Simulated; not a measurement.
The cost of calculations on CmSi2

The system is a crystal of composition CmSi2. A run at the HSE06 level (6 atoms, 6×6×4 k mesh) took 3.5 min, on 2 threads of an Arm Neoverse V2, building on an earlier run.

Cell: 6 atoms, space group P6/mmm, edges of 4.092, 4.092 and 8.033 Å, angles of 90°, 90° and 120°, 19.42 Å³ per atom. Single points with forces, stress and populations, computed with an electronic-structure code. Settings: plane waves to 420 eV with PAW; spin-polarised; started from an earlier run. Each one ran with 2 threads of an Arm Neoverse V2.

Method  k mesh  Gap (eV)  Pressure (GPa)  Wall time  Notes
PBE+U   8×8×4   none      −0.8            10 s       U = 1 eV on Cm; also DOS
HSE06   6×6×4   none      −0.8            3.5 min    also fields on a grid

No ratio is drawn from the two times, since the runs differ in settings.

The HSE06 run was launched with:
    dft run input.yaml --threads 2 --pin off --max-ram 3072MiB --backend cpu --events-out ev --progress --plain --runs-dir out

Times are wall-clock times, each measured once on a shared host, where other jobs can slow it. The times of the program are those of a development build of December 2026. With spin, its times can include a search for a lower state. Some runs may not have reached the lowest state. The results hold for the settings shown, and need not be converged.
